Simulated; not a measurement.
# Timings for Yb3Ge5: PBEsol and r²SCAN

The system is a periodic cell of composition Yb3Ge5. A run at the r²SCAN level (24 atoms, 3×3×3 k mesh) needed 19 s, on 8 threads of an Intel Xeon 6975P-C (Granite Rapids). Every run below took under a minute.

Cell: 24 atoms, space group P-62m, edges of 7.934 Å, angles of 95.2°, 20.54 Å³ per atom. Single point with forces, stress and fields on a grid, run with an electronic-structure code. Settings: plane waves to 420 eV with PAW; a 3×3×3 k mesh; no spin polarisation. PBEsol took 11 s on 8 threads of an Intel Xeon 6975P-C (Granite Rapids). Result: no gap, pressure 0.0 GPa, largest force 0.011 eV/Å.

Another cell: 24 atoms, space group P-62m, edges of 8.044 Å, angles of 95.4°, 21.38 Å³ per atom. Single point with forces and stress, run with an electronic-structure code. Settings: plane waves to 500 eV with PAW; a 3×3×3 k mesh; no spin polarisation. r²SCAN took 19 s on 8 threads of an Intel Xeon 6975P-C (Granite Rapids). Result: no gap, pressure 0.0 GPa, largest force 0.016 eV/Å.

The r²SCAN run was launched with `dft run input.yaml --threads 8 --pin off --max-ram 14336MiB --backend cpu --events-out ev --progress --plain --runs-dir out`.

Each time is the wall time of a single run on a shared host, where other jobs can slow it. The program was a development build of December 2026, and later builds may differ in speed. The results hold for the settings shown, and need not be converged.
